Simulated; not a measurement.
# What LDA and CCSD(T) cost for CH7AlO2Si

CH7AlO2Si (SMILES [CH3][Al]([OH])[O][SiH3]) has 12 atoms, and is taken here as neutral and with spin multiplicity 1. A run at the CCSD(T)/def2-TZVPP level (275 basis functions) took 97 s, on 4 threads of an Intel Xeon at 2.6 GHz. Every run below took under five minutes.

Neighbour distances include: Si–O 1.62 Å, Al–O 1.69 Å, Al–C 1.93 Å, Si–H 1.49 Å. Single points, run with an electronic-structure code. Each one ran with 4 threads of an Intel Xeon at 2.6 GHz.

| Method | Basis | Energy (hartree) | Correlation energy (hartree) | HOMO–LUMO gap (eV) | Dipole (D) | Wall time | Notes |
| --- | --- | --- | --- | --- | --- | --- | --- |
| LDA | def2-TZVPP (275 functions) | −721.25664 | – | 5.74 | – | 1.2 s |  |
| revPBE-D4 | def2-TZVPP (275 functions) | −724.79509 | – | 5.90 | – | 1.8 s |  |
| B97M-V | def2-TZVPP (275 functions) | −724.78425 | – | 6.36 | – | 6.0 s |  |
| r²SCAN-D4 | def2-TZVPP (275 functions) | −724.81122 | – | 6.64 | 0.08 | 3.6 s | also forces |
| HSE06-D4 | def2-TZVPP (275 functions) | −724.49017 | – | 7.31 | – | 2.9 s |  |
| PBE0-D4 | def2-TZVPP (275 functions) | −724.51297 | – | 8.09 | – | 2.7 s |  |
| r²SCAN0-D4 | def2-TZVPP (275 functions) | −724.77837 | – | 8.59 | – | 4.0 s |  |
| PBE-QIDH | def2-TZVPP (275 functions) | −724.31561 | – | – | – | 4.7 s | 13 frozen orbitals |
| MP2 | def2-QZVPP (521 functions) | −723.75848 | −0.92259 | – | – | 18 s | 13 frozen orbitals |
| RPA@PBE | def2-TZVPP (275 functions) | −724.16041 | −1.41387 | – | – | 7.0 s | 13 frozen orbitals |
| CCSD(T) | def2-TZVPP (275 functions) | −723.73745 | −0.92820 | – | – | 97 s | 13 frozen orbitals |

With matching settings and hardware, PBE-QIDH/def2-TZVPP took about 3.7 times as long as LDA/def2-TZVPP, RPA@PBE/def2-TZVPP about 5.6 times and CCSD(T)/def2-TZVPP about 77 times. No ratio to LDA/def2-TZVPP is drawn for r²SCAN-D4/def2-TZVPP or MP2/def2-QZVPP, since the runs differ in settings.

The CCSD(T)/def2-TZVPP run was launched with `dft run in.yaml --threads 4 --pin off --events-out ev --progress --plain --max-ram 10444MiB`.

Times are wall-clock times, each measured once on a shared host, where other jobs can slow it. The times of the program are those of a development build of December 2026. Unless noted, its times include a search for a lower state from other starts. The results hold for the settings shown, and need not be converged.
